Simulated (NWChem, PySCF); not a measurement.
How long does PBE0 take for CHF3NP?

CHF3NP (SMILES C#N.FP(F)F) has 7 atoms, and is taken here as neutral and with spin multiplicity 1. An NMR calculation at the PBE0/pcSseg-2 level (237 basis functions) took 37 s in PySCF, on 1 thread of an AMD EPYC 7R43 (Zen 3).

Neighbour distances: P–F 1.60 to 1.62 Å, C–N 1.15 Å, C–H 1.08 Å. No bond of normal length joins PF3 and CHN, which come within 2.22 Å. NMR calculation with field gradients, computed with PySCF 2.14.0 (with in-house routines). Settings: pcSseg-2 (237 functions); density fitting. PBE0 took 37 s on 1 thread of an AMD EPYC 7R43 (Zen 3). Result: mean C shielding 68.1 ppm, mean H shielding 28.05 ppm, HOMO–LUMO gap 8.89 eV.

Another geometry was used too. Neighbour distances: P–F 1.57 Å, C–N 1.15 Å, C–H 1.07 Å. No bond of normal length joins CHN and PF3, which come within 2.96 Å. Single point, computed with NWChem 7.3.0. Settings: def2-SVP (93 functions); HF. Result: energy −731.58714 hartree.

Times are wall-clock times, each measured once on a shared host, where other jobs can slow it. The results hold for the settings shown, and need not be converged.
